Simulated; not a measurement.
LiGeN3H at 2 levels of theory: results, times and hardware

LiGeN3H has 6 atoms, and is taken here with a charge of −1 and with spin multiplicity 1. A run at the r²SCAN-D4/def2-SVPD level (118 basis functions) finished in 2.2 s, on 2 threads of an Arm Neoverse V1.

Neighbour distances include: Ge–N 1.64 Å, Li–Ge 2.61 Å, N–N 1.14 Å, Li–N 2.05 Å. Single points, run with an electronic-structure code. Each one ran with 2 threads of an Arm Neoverse V1.

Method     Basis                      Energy (hartree)  Wall time  Notes
r²SCAN-D4  def2-SVPD (118 functions)  −2248.86192       2.2 s      no search from other starts
HF         STO-3G (39 functions)      −2220.72007       0.20 s

No cost ratio is given, since the runs differ in settings.

The r²SCAN-D4/def2-SVPD run was launched with:
    dft run input.yaml --threads 2 --pin off --max-ram 4350MiB --events-out events.jsonl --progress --plain --runs-dir runs

Each time is the wall time of a single run on a host shared with other jobs, which makes it rough. The program was a development build of December 2026, and later builds may differ in speed. Unless noted, its times include a search for a lower state from other starts. The results hold for the settings shown, and need not be converged.
